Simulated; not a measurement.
# Sn3P4: results and run times by method

The system is a crystal of composition Sn3P4. A run at the r²SCAN level (7 atoms, 8×8×4 k mesh) needed 34 s, on 4 threads of an Arm Neoverse V2.

Cell: 7 atoms, space group C2, edges of 4.350, 4.350 and 10.880 Å, angles of 101.9°, 101.9° and 72°, 27.06 Å³ per atom. Single points with forces and stress, computed with an electronic-structure code. Settings: no spin polarisation.

| Method | Basis | k mesh | Gap (eV) | Pressure (GPa) | Largest force (eV/Å) | Wall time | Hardware |
| --- | --- | --- | --- | --- | --- | --- | --- |
| PBE | PAW, 420 eV | 7×7×3 | none | 0.1 | 0.134 | 7.9 s | 4 threads, Arm Neoverse V1 |
| r²SCAN | PAW, 600 eV | 8×8×4 | none | −1.4 | 0.167 | 34 s | 4 threads, Arm Neoverse V2 |

No cost ratio is given, since the runs differ in hardware and settings.

The r²SCAN run was launched with `dft run input.yaml --threads 4 --pin off --max-ram 14336MiB --backend cpu --events-out ev --progress --plain --runs-dir out`.

Times are wall-clock times, each measured once on a shared host, where other jobs can slow it. The program was a development build of December 2026, and later builds may differ in speed. The results hold for the settings shown, and need not be converged.
